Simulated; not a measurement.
# How long does CCSD(T) take for CH9N3Ti?

CH9N3Ti (SMILES [CH3][Ti]([NH2])([NH2])[NH2]) has 14 atoms, and is taken here as neutral and with spin multiplicity 1. A run at the CCSD(T)/def2-SVP level (132 basis functions) took 24 s, on 4 threads of an Arm Neoverse V1. Every run below took under a minute.

Neighbour distances: Ti–N 1.89 Å, Ti–C 2.09 Å, N–H 1.01 Å, C–H 1.10 Å. Single points, computed with an electronic-structure code. Each one ran with 4 threads of an Arm Neoverse V1.

| Method | Basis | Energy (hartree) | Correlation energy (hartree) | HOMO–LUMO gap (eV) | Dipole (D) | Wall time | Notes |
| --- | --- | --- | --- | --- | --- | --- | --- |
| LDA | def2-TZVPP (314 functions) | −1053.65160 | – | 3.63 | – | 2.4 s |  |
| BLYP-D4 | def2-TZVPP (314 functions) | −1057.41730 | – | 3.68 | – | 4.3 s |  |
| B97M-V | def2-TZVPP (314 functions) | −1057.19586 | – | 4.24 | – | 16 s |  |
| r²SCAN-D4 | def2-TZVPP (314 functions) | −1057.29784 | – | 4.16 | 1.14 | 8.0 s | also forces |
| CAM-B3LYP-D4 | def2-TZVPP (314 functions) | −1057.37139 | – | 8.77 | – | 6.5 s |  |
| HSE06-D4 | def2-TZVPP (314 functions) | −1056.96996 | – | 5.41 | – | 6.0 s |  |
| PBE0-D4 | def2-TZVPP (314 functions) | −1056.99024 | – | 6.20 | – | 6.0 s |  |
| PBE-QIDH | def2-TZVPP (314 functions) | −1056.83677 | – | – | – | 12 s | 9 frozen orbitals |
| MP2 | def2-TZVPP (314 functions) | −1056.30124 | −1.27689 | – | – | 7.5 s | 9 frozen orbitals |
| RPA@PBE | def2-TZVPP (314 functions) | −1056.96242 | −2.04058 | – | – | 12 s | 9 frozen orbitals |
| CCSD(T) | def2-SVP (132 functions) | −1055.71676 | −1.06847 | – | – | 24 s | 9 frozen orbitals |

With matching settings and hardware, PBE-QIDH/def2-TZVPP took about 4.9 times as long as LDA/def2-TZVPP, MP2/def2-TZVPP about 3.2 times and RPA@PBE/def2-TZVPP about 5.1 times. No ratio to LDA/def2-TZVPP is drawn for r²SCAN-D4/def2-TZVPP or CCSD(T)/def2-SVP, since the runs differ in settings.

The CCSD(T)/def2-SVP run was launched with `dft run in.yaml --threads 4 --pin off --events-out ev --progress --plain --max-ram 11315MiB`.

Times are wall-clock times, each measured once on a host shared with other jobs, which makes it rough. The times of the program are those of a development build of December 2026. Unless noted, its times include a search for a lower state from other starts. The results hold for the settings shown, and need not be converged.
